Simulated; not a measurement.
# Timings for PaBr4: PBE and r²SCAN

The system is a crystal of composition PaBr4. A run at the r²SCAN level (10 atoms, 4×4×4 k mesh) finished in 45 s, on 4 threads of an Arm Neoverse V1. Every run below took under ten minutes.

Cell: 10 atoms, space group I4_1/amd, edges of 7.543 Å, angles of 107.6°, 107.6° and 113.3°, 32.92 Å³ per atom. Single points with forces and stress, run with an electronic-structure code. Settings: a 4×4×4 k mesh. Each run used 4 threads of an Arm Neoverse V1.
- PBE (plane waves to 420 eV with PAW; no spin polarisation): 5.8 s; no gap, pressure −0.4 GPa, largest force 0.015 eV/Å
- r²SCAN (plane waves to 500 eV with PAW; spin-polarised; also populations and fields on a grid): 45 s; gap 0.66 eV, pressure −0.5 GPa, largest force 0.025 eV/Å, net moment 2.00 μB

No cost ratio is given, since the runs differ in settings.

Starting cell: 10 atoms, space group I4_1/amd, edges of 7.420 Å, angles of 106.6°, 106.6° and 115.5°, 31.18 Å³ per atom. Relaxation of cell and atoms, computed with an electronic-structure code. Further output: DOS, Bader charges, populations and fields on a grid. Settings: plane waves to 500 eV with PAW; a 6×6×6 k mesh; no spin polarisation; started from an earlier run. r²SCAN took 6.5 min on 2 threads of an Arm Neoverse V1. Result: relaxed volume 31.88 Å³/atom, no gap.

The r²SCAN (single point) run was launched with `dft run input.yaml --threads 4 --pin off --max-ram 6144MiB --backend cpu --events-out ev --progress --plain --runs-dir out`.

Times are wall-clock times, each measured once on a host shared with other jobs, which makes it rough. The times of the program are those of a development build of December 2026. With spin, its times can include a search for a lower state. Gaps are read on the k mesh, which can miss the band edges. Results belong to these settings; their convergence is not shown here.
